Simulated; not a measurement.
# The cost of calculations on BH2SCl2F

BH2SCl2F has 7 atoms, and is taken here as neutral and with spin multiplicity 1. A geometry optimisation at the CAM-B3LYP-D4/def2-SVP level (92 basis functions) took 16 s, on 4 threads of an Arm Neoverse V1.

Neighbour distances at the start: B–Cl 1.74 Å, B–S 1.86 Å, S–H 1.35 Å, F–H 0.93 Å. No bond of normal length joins BHSCl2 and HF, which come within 2.52 Å. Geometry optimisation, computed with an electronic-structure code. Settings: def2-SVP (92 functions). CAM-B3LYP-D4 took 16 s on 4 threads of an Arm Neoverse V1. Result: energy −1444.08612 hartree, dipole 2.30 D.

Neighbour distances at the start: B–Cl 1.75 Å, B–S 1.86 Å, S–H 1.34 Å, F–H 0.91 Å. No bond of normal length joins BHSCl2 and HF, which come within 2.53 Å. Geometry optimisation, computed with an electronic-structure code. Settings: def2-SVP (92 functions). HF took 33 s on 1 thread of an Arm Neoverse V1. Result: energy −1441.41891 hartree, dipole 2.45 D.

The CAM-B3LYP-D4 run was launched with `dft run input.yaml --threads 4 --pin off --max-ram 5120MiB --backend cpu --events-out ev --progress --plain --runs-dir out`.

Each time is the wall time of a single run on a shared host, where other jobs can slow it. The program was a development build of December 2026, and later builds may differ in speed. Unless noted, its times include a search for a lower state from other starts. Results belong to these settings; their convergence is not shown here.
